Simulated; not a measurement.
# What r²SCAN and HSE06 cost for W17Se31

The system is a slab of composition W17Se31. A run at the HSE06 level (48 atoms, 1×1×1 k mesh) took 68 s, on one NVIDIA H100 GPU and 4 threads of an AMD EPYC 7R13 (Zen 3). Every run below took under five minutes.

Cell: 48 atoms, edges of 13.081, 13.081 and 18.000 Å, angles of 90°, 90° and 120°. Single points with forces, populations and analysis of states, run with an electronic-structure code. Settings: a 1×1×1 k mesh; no spin polarisation. Each one ran with one NVIDIA H100 GPU and 4 threads of an AMD EPYC 7R13 (Zen 3).
- r²SCAN (plane waves to 500 eV with PAW): 11 s; gap 0.25 eV, largest force 0.129 eV/Å
- HSE06 (plane waves to 420 eV with PAW): 68 s; gap 0.69 eV, largest force 0.277 eV/Å

No cost ratio is given, since the runs differ in settings.

The HSE06 run was launched with `dft run in.yaml --threads 4 --pin off --max-ram 42750MiB --runs-dir r --events-out ev --progress --plain --backend cuda --devices 0, --max-vram 37GiB`.

Times are wall-clock times, each measured once on a host shared with other jobs, which makes it rough. Other jobs may have used the GPU too. The times of the program are those of a development build of December 2026. Gaps lie between the cell's highest filled and lowest empty level on the k mesh. The results hold for the settings shown, and need not be converged.
